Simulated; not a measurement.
# The cost of calculations on C3H9FSi

C3H9FSi (SMILES CC([SiH3])CF) has 14 atoms, and is taken here as neutral and with spin multiplicity 3, which need not be its ground state. A run at the B97/6-31G* level (92 basis functions) took 3.4 s, on 4 threads of an AMD EPYC 7B13 (Zen 3). Every run below took under a minute.

Neighbour distances include: Si–C 1.89 Å, C–F 1.39 Å, C–C 1.51 to 1.53 Å, Si–H 1.48 to 1.49 Å. Single points, run with an electronic-structure code. Settings: unrestricted. Each one ran with 4 threads of an AMD EPYC 7B13 (Zen 3).
- LDA (cc-pVTZ, 280 functions; also forces): 10 s; energy −505.94712 hartree, dipole 2.49 D
- PBEsol (def2-TZVPD, 275 functions; also forces): 20 s; energy −507.12193 hartree, dipole 1.63 D
- B97 (6-31G*, 92 functions): 3.4 s; energy −508.63358 hartree

No ratio to LDA/cc-pVTZ is drawn for B97/6-31G*, since the runs differ in settings.

The B97/6-31G* run was launched with `dft run in.yaml --threads 4 --pin off --events-out ev --progress --plain --max-ram 10444MiB`.

Each time is the wall time of a single run on a host shared with other jobs, which makes it rough. The program was a development build of December 2026, and later builds may differ in speed. Unless noted, its times include a search for a lower state from other starts. Results belong to these settings; their convergence is not shown here.
